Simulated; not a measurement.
# CH5FSSn at 2 levels of theory: results, times and hardware

CH5FSSn has 9 atoms, and is taken here as neutral and with spin multiplicity 1. A run at the r²SCAN-D4/def2-SVP level (97 basis functions) took 1.9 s, on 2 threads of an Intel Xeon Platinum 8375C (Ice Lake). Every run below took under ten seconds.

Neighbour distances: Sn–S 2.46 Å, Sn–F 2.08 Å, S–H 1.32 Å, C–H 1.08 to 1.09 Å. No bond of normal length joins CH4 and SnHSF, which come within 3.27 Å. Single points, computed with an electronic-structure code. Each run used 2 threads of an Intel Xeon Platinum 8375C (Ice Lake).
- r²SCAN-D4 (def2-SVP, 97 functions; no search from other starts; core potential): 1.9 s; energy −753.26402 hartree
- HF (STO-3G, 51 functions): 0.85 s; energy −6494.79996 hartree

No ratio is drawn from the two times, since the runs differ in settings.

The r²SCAN-D4/def2-SVP run was launched with `dft run input.yaml --threads 2 --pin off --max-ram 4350MiB --events-out events.jsonl --progress --plain --runs-dir runs`.

Each time is the wall time of a single run on a host shared with other jobs, which makes it rough. The program was a development build of December 2026, and later builds may differ in speed. Unless noted, its times include a search for a lower state from other starts. The results hold for the settings shown, and need not be converged.
